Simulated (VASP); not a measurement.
# The cost of calculations on Cl

The system is a crystal of composition Cl. A relaxation of cell and atoms at the r²SCAN level (1 atom, 6×6×6 k mesh) needed 1.8 min in VASP, with 1 MPI rank on an AMD EPYC (Zen 5). Every run below took under five minutes.

Cell: 1 atom, space group Fm-3m, edges of 4.450 Å, angles of 60°, 62.30 Å³ per atom. Single points with fields on a grid, computed with VASP 6.6.1. Settings: no spin polarisation.

| Method | Basis | k mesh | Gap (eV) | Pressure (GPa) | Wall time | Hardware |
| --- | --- | --- | --- | --- | --- | --- |
| PBE | PAW (Cl), 520 eV | 6×6×6 | none | −0.8 | 9.8 s | 1 MPI rank, AMD EPYC 7R13 (Zen 3) |
| PBEsol-D3(BJ) | PAW (Cl), 500 eV | 5×5×5 | none | −0.9 | 3.8 s | 1 MPI rank, Intel Xeon Platinum 8559C (Emerald Rapids) |

No cost ratio is given, since the runs differ in hardware and settings.

Starting cell: 1 atom, space group Fm-3m, edges of 3.484 Å, angles of 60°, 29.90 Å³ per atom. Relaxation of cell and atoms, computed with VASP 6.6.1. Settings: plane waves to 550 eV with PAW (Cl); a 6×6×6 k mesh; no spin polarisation. r²SCAN took 1.8 min with 1 MPI rank on an AMD EPYC (Zen 5). Result: relaxed volume 20.70 Å³/atom, no gap.

The time of r²SCAN includes a first relaxation with PBE, which took 21 s.

Each step of the r²SCAN run was launched with `mpirun -np 1 vasp_std > vasp.out`.

Each time is the wall time of a single run on a shared host, where other jobs can slow it. The results hold for the settings shown, and need not be converged.
